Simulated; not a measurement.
# C7H6O2: results and run times by method

C7H6O2 (SMILES C=Cc1cocc1C=O) has 15 atoms, and is taken here as neutral and with spin multiplicity 1. A run at the r²SCAN-D4/def2-SVP level (156 basis functions) finished in 2.1 s, on 4 threads of an Arm Neoverse V1. Every run below took under ten seconds.

Neighbour distances: C–O 1.21 to 1.35 Å, C–C 1.33 to 1.45 Å, C–H 1.07 to 1.11 Å. Single points, computed with an electronic-structure code. Each one ran with 4 threads of an Arm Neoverse V1.

| Method | Basis | Energy (hartree) | Wall time | Notes |
| --- | --- | --- | --- | --- |
| r²SCAN-D4 | def2-SVP (156 functions) | −420.20570 | 2.1 s | no search from other starts |
| HF | STO-3G (51 functions) | −412.91747 | 0.24 s |  |

No ratio is drawn from the two times, since the runs differ in settings.

The r²SCAN-D4/def2-SVP run was launched with `dft run input.yaml --threads 4 --pin off --max-ram 8700MiB --events-out events.jsonl --progress --plain --runs-dir runs`.

Times are wall-clock times, each measured once on a shared host, where other jobs can slow it. The times of the program are those of a development build of December 2026. Unless noted, its times include a search for a lower state from other starts. Results belong to these settings; their convergence is not shown here.
